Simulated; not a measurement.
# What PBE and PBE0 cost for C2H3CoNO3P

C2H3CoNO3P has 11 atoms, and is taken here with a charge of −1 and with spin multiplicity 2. A run at the PBE0-D4/def2-TZVPD level (349 basis functions) took 54 s, on 4 threads of an Arm Neoverse V1. Every run below took under a minute.

Neighbour distances include: Co–P 2.18 Å, Co–N 1.64 Å, Co–C 1.77 Å, N–O 1.16 Å. Single points, run with an electronic-structure code. Settings: def2-TZVPD (349 functions); unrestricted; no search from other starts. Each run used 4 threads of an Arm Neoverse V1.

| Method | Energy (hartree) | Wall time | Notes |
| --- | --- | --- | --- |
| PBE-D4 | −2082.09608 | 19 s | started from an earlier run |
| r²SCAN-D4 | −2082.61145 | 36 s | started from an earlier run |
| PBE0-D4 | −2082.01723 | 54 s |  |

No ratio to PBE-D4 is drawn for r²SCAN-D4 or PBE0-D4, because of different settings or a start from an earlier run. The highest filled level lies above zero in at least one run, where the extra charge is then held only by the finite basis.

The PBE0-D4 run was launched with `dft run in.yaml --threads 4 --pin off --events-out ev --progress --plain --max-ram 4787MiB`.

Each time is the wall time of a single run on a shared host, where other jobs can slow it. The times of the program are those of a development build of December 2026. The results hold for the settings shown, and need not be converged.
